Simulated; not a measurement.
# The cost of calculations on AlSnSiPH2

AlSnSiPH2 has 6 atoms, and is taken here as neutral and with spin multiplicity 1. A run at the r²SCAN-D4/def2-SVP level (90 basis functions) finished in 2.9 s, on 1 thread of an Intel Xeon at 2.7 GHz.

Neighbour distances include: Sn–P 2.62 Å, Sn–Si 2.67 Å, Al–Sn 2.67 Å, Si–P 2.38 Å. Single points, run with an electronic-structure code. Hardware for each run: 1 thread of an Intel Xeon at 2.7 GHz.
- r²SCAN-D4 (def2-SVP, 90 functions; no search from other starts; core potential): 2.9 s; energy −1088.45980 hartree, HOMO–LUMO gap 0.11 eV
- HF (STO-3G, 56 functions): 4.2 s; energy −6825.84140 hartree

No ratio is drawn from the two times, since the runs differ in settings.

The r²SCAN-D4/def2-SVP run was launched with `dft run input.yaml --threads 1 --pin off --max-ram 2610MiB --events-out events.jsonl --progress --plain --runs-dir runs`.

Times are wall-clock times, each measured once on a shared host, where other jobs can slow it. The times of the program are those of a development build of December 2026. Unless noted, its times include a search for a lower state from other starts. Results belong to these settings; their convergence is not shown here.
